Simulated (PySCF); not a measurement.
# What BLYP and B3LYP cost for C5H5EuI2

C5H5EuI2 has 13 atoms, and is taken here with a charge of −1 and with spin multiplicity 1. A run at the B3LYP level (178 basis functions) needed 12 s in PySCF, on 4 threads of an Arm Neoverse V2, building on an earlier run.

Neighbour distances: Eu–I 3.16 Å, Eu–C 2.86 Å, C–C 1.41 to 1.42 Å, C–H 1.09 Å. Single points with forces, computed with PySCF 2.14.0. Settings: Eu lcecp-0-SVP with ECP53, C def2-SVP, H def2-SVP, I def2-SVP with ECP28 (178 functions); density fitting; 7 f electrons in the core, outside the multiplicity; started from an earlier run. Hardware for each run: 4 threads of an Arm Neoverse V2.

| Method | Energy (hartree) | HOMO–LUMO gap (eV) | Wall time |
| --- | --- | --- | --- |
| BLYP | −818.19631 | 3.41 | 11 s |
| B3LYP | −818.65255 | 4.72 | 12 s |

No cost ratio is given, because of a start from an earlier run.

The B3LYP run was launched with `OMP_NUM_THREADS=4 python run.py`.

Each time is the wall time of a single run on a shared host, where other jobs can slow it. The results hold for the settings shown, and need not be converged.
